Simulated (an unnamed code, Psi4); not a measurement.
# What PBE and CCSD(T) cost for CH3InS

CH3InS has 6 atoms, and is taken here with a charge of +1 and with spin multiplicity 2. A run at the CCSD(T)/def2-TZVPP level (165 basis functions) needed 2.9 min in the unnamed code, on 2 threads of an Arm Neoverse V1. Every run below took under five minutes.

Neighbour distances include: In–S 2.39 Å, In–C 2.10 Å, C–S 1.86 Å, In–H 1.67 Å. Single points, computed with the unnamed code. Settings: unrestricted; core potential. Each one ran with 2 threads of an Arm Neoverse V1.

| Method | Basis | Energy (hartree) | Correlation energy (hartree) | Wall time | Notes |
| --- | --- | --- | --- | --- | --- |
| PBE-D4 | def2-TZVPP (165 functions) | −627.71557 | – | 7.5 s |  |
| r²SCAN-D4 | def2-TZVPP (165 functions) | −627.95329 | – | 18 s |  |
| B3LYP-D4 | def2-TZVPP (165 functions) | −628.02313 | – | 16 s |  |
| PBE0-D4 | def2-TZVPP (165 functions) | −627.74850 | – | 15 s |  |
| ωB97M-V | def2-TZVPP (165 functions) | −627.83268 | – | 52 s |  |
| B2PLYP | def2-TZVPP (165 functions) | −627.55230 | – | 18 s | 10 frozen orbitals |
| MP2 | def2-QZVPP (299 functions) | −626.89776 | −0.80694 | 47 s | 10 frozen orbitals |
| CCSD(T) | def2-TZVPP (165 functions) | −626.72192 | −0.64563 | 2.9 min | 10 frozen orbitals |

No ratio to PBE-D4/def2-TZVPP is drawn for the higher levels, because of different settings or searches for a lower state.

Another geometry was used too. Neighbour distances include: In–S 2.37 Å, In–C 2.17 Å, C–S 2.00 Å, In–H 1.76 Å. Single points, computed with Psi4 1.11. Settings: def2-SVP (73 functions); unrestricted; core potential. Hardware for each run: 1 thread of an AMD EPYC 7R43 (Zen 3).

| Method | Energy (hartree) | Correlation energy (hartree) | Notes |
| --- | --- | --- | --- |
| HF | −625.86387 | – | also forces |
| MP2 | −626.18980 | −0.32593 | 10 frozen orbitals |
| CCSD | −626.22918 | −0.36531 | 10 frozen orbitals |

MP2 gives 89 % of the correlation energy of CCSD.

The CCSD(T)/def2-TZVPP run was launched with `dft run in.yaml --threads 2 --pin off --events-out ev --progress --plain --max-ram 4352MiB`.

Each time is the wall time of a single run on a shared host, where other jobs can slow it. The unnamed code was a development build of December 2026, and later builds may differ in speed. Unless noted, its times include a search for a lower state from other starts. The results hold for the settings shown, and need not be converged.
